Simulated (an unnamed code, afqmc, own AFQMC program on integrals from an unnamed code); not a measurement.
InH3: results and run times by method

InH3 has 4 atoms, and is taken here with a charge of +1 and with spin multiplicity 4, which need not be its ground state. A run at the full CI/def2-SVP level (41 basis functions) finished in 24 s in the unnamed code, on one NVIDIA H100 GPU and 1 thread of an AMD EPYC 7R13 (Zen 3).

Neighbour distances: In–H 1.67 Å. No bond of normal length joins InH2 and H, which come within 2.35 Å. The geometry need not be a minimum. Single points, computed with the unnamed code. Settings: core potential.

Method   Basis                      Energy (hartree)  Correlation energy (hartree)  Wall time  Hardware                                           Notes
PBE      def2-TZVP (68 functions)   −191.32514        –                             5.5 s      1 thread, AMD EPYC 7R13 (Zen 3)                    unrestricted
r²SCAN   def2-TZVP (68 functions)   −191.39804        –                             12 s       1 thread, AMD EPYC 7R13 (Zen 3)                    unrestricted
HF       def2-TZVPP (92 functions)  −190.39460        –                             4.6 s      1 thread, AMD EPYC 7R13 (Zen 3)                    unrestricted
B3LYP    def2-TZVP (68 functions)   −191.39723        –                             8.5 s      1 thread, AMD EPYC 7R13 (Zen 3)                    unrestricted
PBE0     def2-TZVP (68 functions)   −191.32204        –                             7.0 s      1 thread, AMD EPYC 7R13 (Zen 3)                    unrestricted
ωB97M-V  def2-TZVP (68 functions)   −191.24343        –                             27 s       1 thread, AMD EPYC 7R13 (Zen 3)                    unrestricted
B2PLYP   def2-TZVP (68 functions)   −191.03002        –                             7.0 s      1 thread, AMD EPYC 7R13 (Zen 3)                    9 frozen orbitals; unrestricted
MP2      def2-SVPD (56 functions)   −190.41648        −0.03099                      2.9 s      1 thread, Arm Neoverse V2                          9 frozen orbitals; unrestricted
full CI  def2-SVP (41 functions)    −190.43233        –                             24 s       1 × NVIDIA H100 + 1 thread, AMD EPYC 7R13 (Zen 3)  9 frozen orbitals; restricted open-shell

No ratio to PBE/def2-TZVP is drawn for the higher levels, because of different hardware or settings or searches for a lower state.

The geometry is the same as above. Single point, run with afqmc (an in-house AFQMC program). Settings: def2-SVP (41 functions); unrestricted; 5 correlated electrons; integrals made beforehand. AFQMC/CISD (phaseless, with the CISD trial state; statistical error 0.06 millihartree) result: energy −190.43352 hartree.

The full CI/def2-SVP run was launched with:
    dft run in.yaml --threads 1 --pin off --events-out ev --progress --plain --max-ram 16896MiB --backend cuda --devices 0, --max-vram 18GiB

Each time is the wall time of a single run on a shared host, where other jobs can slow it. Other jobs may have used the GPU too. The unnamed code was a development build of December 2026, and later builds may differ in speed. Unless noted, its times include a search for a lower state from other starts. The results hold for the settings shown, and need not be converged.
